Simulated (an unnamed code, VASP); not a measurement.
# What r²SCAN cost for RhB2N3

The system is a crystal of composition RhB2N3. A relaxation of cell and atoms at the r²SCAN+rVV10 level (6 atoms, 8×8×4 k mesh) took 44 min in VASP, with 1 MPI rank on an AMD EPYC 9R45 (Zen 5).

Starting cell: 6 atoms, space group P-4m2, edges of 2.663, 2.663 and 8.544 Å, angles of 90°, 10.09 Å³ per atom. Relaxation of cell and atoms, computed with VASP 6.6.1. Settings: plane waves to 600 eV with PAW (B, N, Rh_pv); an 8×8×4 k mesh; no spin polarisation. r²SCAN+rVV10 took 44 min with 1 MPI rank on an AMD EPYC 9R45 (Zen 5). Result: relaxed volume 9.55 Å³/atom, no gap.

The time of r²SCAN+rVV10 includes a first step with PBE, which took 42 s.

Starting cell: 6 atoms, space group P-4m2, edges of 2.940, 2.940 and 6.450 Å, angles of 90°, 9.29 Å³ per atom. Relaxation of cell and atoms, computed with the unnamed code. Further output: fields on a grid. Settings: plane waves to 420 eV with PAW; an 8×8×4 k mesh; no spin polarisation; PBEsol. Result: relaxed volume 10.09 Å³/atom, no gap.

Each step of the r²SCAN+rVV10 run was launched with `mpirun -np 1 vasp_std > vasp.out`.

Each time is the wall time of a single run on a host shared with other jobs, which makes it rough. The unnamed code was a development build of December 2026. Results belong to these settings; their convergence is not shown here.
